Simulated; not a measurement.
GeSiH4O: results and run times by method

GeSiH4O has 7 atoms, and is taken here as neutral and with spin multiplicity 1. A geometry optimisation at the PBE0-D4/def2-TZVP level (140 basis functions) finished in 30 s, on 2 threads of an Arm Neoverse V1. Every run below took under a minute.

Neighbour distances at the start: Ge–Si 2.53 Å, Si–O 1.53 Å, Ge–H 1.57 Å, Si–H 1.46 Å. Geometry optimisations, computed with an electronic-structure code.

Method   Basis                      Energy (hartree)  Dipole (D)  Wall time  Hardware                    Notes
B3LYP    def2-SVP (84 functions)    −2443.76926       1.85        19 s       1 thread, Arm Neoverse V1   no search from other starts
PBE0-D4  def2-TZVP (140 functions)  −2443.70576       1.65        30 s       2 threads, Arm Neoverse V1

No ratio is drawn from the two times, since the runs differ in hardware and settings.

The PBE0-D4/def2-TZVP run was launched with:
    dft run in.yaml --threads 2 --pin off --events-out ev --progress --plain --max-ram 4352MiB

Each time is the wall time of a single run on a host shared with other jobs, which makes it rough. The times of the program are those of a development build of December 2026. Unless noted, its times include a search for a lower state from other starts. The results hold for the settings shown, and need not be converged.
